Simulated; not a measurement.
How long does r²SCAN take for AlN?

The system is a periodic cell of composition AlN. A run at the r²SCAN level (96 atoms, 1×1×1 k mesh) needed 28 s, on 7 threads of an Arm Neoverse V2. Every run below took under a minute.

Cell: 96 atoms, space group P1, edges of 9.341, 10.787 and 9.967 Å, angles of 90°, 10.46 Å³ per atom. Single points with forces, populations and analysis of states, run with an electronic-structure code. Settings: a 1×1×1 k mesh; no spin polarisation. Each run used 7 threads of an Arm Neoverse V2.

Method  Basis        Gap (eV)  Largest force (eV/Å)  Wall time
PBE     PAW, 420 eV  3.36      10.146                14 s
r²SCAN  PAW, 500 eV  3.96      10.358                28 s

No cost ratio is given, since the runs differ in settings. The forces show that the atoms are well away from equilibrium.

The r²SCAN run was launched with:
    dft run in.yaml --threads 7 --pin off --max-ram 13300MiB --runs-dir r --events-out ev --progress --plain

Times are wall-clock times, each measured once on a shared host, where other jobs can slow it. The program was a development build of December 2026, and later builds may differ in speed. Gaps are read on the k mesh, which can miss the band edges. The results hold for the settings shown, and need not be converged.
